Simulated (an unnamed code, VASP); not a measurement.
# What r²SCAN cost for Ba2ZnBi2

The system is a crystal of composition Ba2ZnBi2. A relaxation of cell and atoms at the r²SCAN+rVV10 level (5 atoms, 6×6×4 k mesh) finished in 3.5 h in VASP, with 1 MPI rank on an Intel Xeon.

Starting cell: 5 atoms, space group P-3m1, edges of 5.642, 5.642 and 7.110 Å, angles of 90°, 90° and 120°, 39.20 Å³ per atom. Relaxation of cell and atoms, run with VASP 6.6.1. Settings: plane waves to 550 eV with PAW (Ba_sv, Bi_d, Zn); a 6×6×4 k mesh; no spin polarisation. r²SCAN+rVV10 took 3.5 h with 1 MPI rank on an Intel Xeon. Result: relaxed volume 41.27 Å³/atom, no gap.

The time of r²SCAN+rVV10 includes a first relaxation with PBE, which took 32 min.

Starting cell: 5 atoms, space group P-3m1, edges of 5.161, 5.161 and 8.332 Å, angles of 90°, 90° and 120°, 38.43 Å³ per atom. Relaxation of cell and atoms, run with the unnamed code. Settings: plane waves to 420 eV with PAW; a 6×6×4 k mesh; no spin polarisation. PBEsol result: relaxed volume 39.22 Å³/atom, no gap.

Each step of the r²SCAN+rVV10 run was launched with `mpirun -np 1 vasp_std > vasp.out`.

Times are wall-clock times, each measured once on a shared host, where other jobs can slow it. Results belong to these settings; their convergence is not shown here.
